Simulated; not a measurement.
# C4H3P at 4 levels of theory: results, times and hardware

C4H3P (SMILES CC#CC#P) has 8 atoms, and is taken here as neutral and with spin multiplicity 1. A run at the CCSD(T)/def2-SVP level (89 basis functions) took 14 s, on 1 thread of an Intel Xeon at 2.5 GHz (Skylake/Cascade Lake). Every run below took under a minute.

Neighbour distances: C–P 1.56 Å, C–C 1.22 to 1.45 Å, C–H 1.10 Å. Single points, computed with an electronic-structure code. Hardware for each run: 1 thread of an Intel Xeon at 2.5 GHz (Skylake/Cascade Lake).

| Method | Basis | Energy (hartree) | Correlation energy (hartree) | HOMO–LUMO gap (eV) | Dipole (D) | Wall time | Notes |
| --- | --- | --- | --- | --- | --- | --- | --- |
| PBE0 | def2-TZVPD (218 functions) | −495.22466 | – | 5.07 | 2.57 | 21 s | also forces |
| MP2 | def2-TZVPP (208 functions) | −494.68448 | −0.76846 | – | – | 18 s | 9 frozen orbitals |
| CCSD(T) | def2-SVP (89 functions) | −494.32438 | −0.69467 | – | – | 14 s | 9 frozen orbitals |

No ratio to PBE0/def2-TZVPD is drawn for MP2/def2-TZVPP or CCSD(T)/def2-SVP, since the runs differ in settings.

Another geometry was used too. Neighbour distances: C–P 1.57 Å, C–C 1.21 to 1.44 Å, C–H 1.09 Å. Single point, computed with an electronic-structure code. Settings: def2-SVP (89 functions); no search from other starts. r²SCAN-D4 took 3.6 s on 1 thread of an Intel Xeon at 2.5 GHz (Skylake/Cascade Lake). Result: energy −495.14419 hartree.

The CCSD(T)/def2-SVP run was launched with `dft run input.yaml --threads 1 --pin off --max-ram 2610MiB --events-out events.jsonl --progress --plain --runs-dir runs`.

Each time is the wall time of a single run on a shared host, where other jobs can slow it. The program was a development build of December 2026, and later builds may differ in speed. Unless noted, its times include a search for a lower state from other starts. The results hold for the settings shown, and need not be converged.
